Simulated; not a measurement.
# The cost of calculations on SrHf7O15

The system is a periodic cell of composition SrHf7O15. A relaxation of cell and atoms at the r²SCAN level (23 atoms, 2×4×4 k mesh) finished in 15 min, on 8 threads of an Intel Xeon at 2.5 GHz (Skylake/Cascade Lake).

Starting cell: 23 atoms, space group P1, edges of 10.188, 5.151 and 5.276 Å, angles of 90°, 99.6° and 90°, 11.87 Å³ per atom. Relaxations of cell and atoms, run with an electronic-structure code. Settings: a 2×4×4 k mesh; no spin polarisation.

| Method | Basis | Relaxed volume (Å³/atom) | Gap (eV) | Wall time | Hardware |
| --- | --- | --- | --- | --- | --- |
| PBE | PAW (an earlier set), 420 eV | 12.40 | 3.72 | 4.9 min | 8 threads, Intel Xeon Platinum 8488C (Sapphire Rapids) |
| PBEsol | PAW (an earlier set), 420 eV | 11.96 | 3.30 | 3.9 min | 8 threads, Intel Xeon Platinum 8488C (Sapphire Rapids) |
| r²SCAN | PAW (an earlier set), 500 eV | 12.10 | 4.27 | 15 min | 8 threads, Intel Xeon at 2.5 GHz (Skylake/Cascade Lake) |

No ratio to PBE is drawn for r²SCAN, since the runs differ in hardware and settings.

The r²SCAN run was launched with `dft run input.yaml --threads 8 --pin off --max-ram 24576MiB --backend cpu --events-out ev --progress --plain --runs-dir out`.

Each time is the wall time of a single run on a shared host, where other jobs can slow it. The program was a development build of December 2026, and later builds may differ in speed. Gaps are read on the k mesh, which can miss the band edges. Results belong to these settings; their convergence is not shown here.
